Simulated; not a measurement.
# What r²SCAN and CCSD(T) cost for CH3NSi

CH3NSi (SMILES C#[N+][SiH2]) has 6 atoms, and is taken here with a charge of +1 and with spin multiplicity 2. A run at the CCSD(T)/def2-TZVP level (117 basis functions) needed 59 s, on 1 thread of an AMD EPYC (Zen 3). Every run below took under five minutes.

Neighbour distances: Si–N 1.84 Å, C–N 1.15 Å, Si–H 1.48 Å, C–H 1.09 Å. Single points, run with an electronic-structure code. Settings: unrestricted. Hardware for each run: 1 thread of an AMD EPYC (Zen 3).

| Method | Basis | Energy (hartree) | Correlation energy (hartree) | Wall time | Notes |
| --- | --- | --- | --- | --- | --- |
| PBE0 | def2-TZVPD (144 functions) | −383.60951 | – | 14 s | also forces |
| CCSD(T) | def2-TZVP (117 functions) | −383.20362 | −0.46385 | 59 s | 7 frozen orbitals |

No cost ratio is given, since the runs differ in settings.

Another geometry was used too. Neighbour distances: Si–N 1.70 Å, C–N 1.18 Å, Si–H 1.44 Å, C–H 1.06 Å. Single point, run with an electronic-structure code. Settings: def2-SVP (61 functions); unrestricted; no search from other starts. r²SCAN-D4 took 4.8 s on 1 thread of an AMD EPYC (Zen 3). Result: energy −383.54644 hartree.

The CCSD(T)/def2-TZVP run was launched with `dft run input.yaml --threads 1 --pin off --max-ram 2610MiB --events-out events.jsonl --progress --plain --runs-dir runs`.

Each time is the wall time of a single run on a shared host, where other jobs can slow it. The times of the program are those of a development build of December 2026. Unless noted, its times include a search for a lower state from other starts. The results hold for the settings shown, and need not be converged.
